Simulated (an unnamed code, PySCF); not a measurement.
# Timings for C4H7F3N: r²SCAN, CCSD(T) and more

C4H7F3N (SMILES FC(F)(F)C1C[NH2+]C1) has 15 atoms, and is taken here with a charge of +1 and with spin multiplicity 1. A run at the CCSD(T)/def2-SVP level (147 basis functions) needed 36 s in the unnamed code, on 4 threads of an Arm Neoverse V2.

Neighbour distances include: C–F 1.33 to 1.36 Å, C–N 1.53 Å, C–C 1.52 to 1.54 Å, N–H 1.03 Å. Single points, computed with the unnamed code. Each one ran with 4 threads of an Arm Neoverse V2.
- MP2 (def2-TZVPP, 346 functions; 8 frozen orbitals): 7.5 s; energy −509.88542 hartree, correlation energy −1.60085 hartree
- CCSD(T) (def2-SVP, 147 functions; 8 frozen orbitals): 36 s; energy −509.01896 hartree, correlation energy −1.34280 hartree

No cost ratio is given, since the runs differ in settings.

Another geometry was used too. Neighbour distances include: C–F 1.32 to 1.35 Å, C–N 1.50 Å, C–C 1.53 to 1.54 Å, N–H 1.03 Å. NMR calculation, computed with PySCF 2.14.0 (with in-house routines). Settings: pcSseg-1 (171 functions); density fitting; B3LYP. Result: mean C shielding 109.3 ppm, mean H shielding 26.96 ppm, HOMO–LUMO gap 9.63 eV.

Neighbour distances include: C–F 1.32 to 1.35 Å, C–N 1.50 Å, C–C 1.53 to 1.54 Å, N–H 1.03 Å. Single point, run with the unnamed code. Settings: def2-SVP (147 functions); no search from other starts. r²SCAN-D4 took 1.7 s on 4 threads of an Arm Neoverse V2. Result: energy −510.02200 hartree.

The CCSD(T)/def2-SVP run was launched with `dft run input.yaml --threads 4 --pin off --max-ram 7830MiB --events-out events.jsonl --progress --plain --runs-dir runs`.

Each time is the wall time of a single run on a shared host, where other jobs can slow it. The unnamed code was a development build of December 2026, and later builds may differ in speed. Unless noted, its times include a search for a lower state from other starts. The results hold for the settings shown, and need not be converged.
